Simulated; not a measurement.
# C3H12AlP: results and run times by method

C3H12AlP (SMILES C[P+](C)(C)[AlH3-]) has 17 atoms, and is taken here as neutral and with spin multiplicity 3, which need not be its ground state. A run at the BHLYP/6-31G* level (102 basis functions) took 19 s, on 4 threads of an Intel Xeon 6975P-C (Granite Rapids). Every run below took under five minutes.

Neighbour distances: Al–P 2.45 Å, C–P 1.82 Å, Al–H 1.61 Å, C–H 1.09 Å. Single point with forces, run with an electronic-structure code. Settings: x2c-TZVPPall (345 functions); unrestricted. wPBEh took 1.8 min on 4 threads of an Intel Xeon 6975P-C (Granite Rapids). Result: energy −706.12262 hartree, dipole 4.46 D.

Another geometry was used too. Neighbour distances: Al–P 2.25 Å, C–P 1.67 Å, Al–H 1.48 Å, C–H 1.00 Å. The geometry need not be a minimum. Single point with forces, computed with an electronic-structure code. Settings: 6-31G* (102 functions); unrestricted. BHLYP took 19 s on 4 threads of an Intel Xeon 6975P-C (Granite Rapids). Result: energy −704.82918 hartree, dipole 4.71 D.

The BHLYP/6-31G* run was launched with `dft run in.yaml --threads 4 --pin off --events-out ev --progress --plain --max-ram 11315MiB`.

Times are wall-clock times, each measured once on a shared host, where other jobs can slow it. The program was a development build of December 2026, and later builds may differ in speed. Unless noted, its times include a search for a lower state from other starts. Results belong to these settings; their convergence is not shown here.
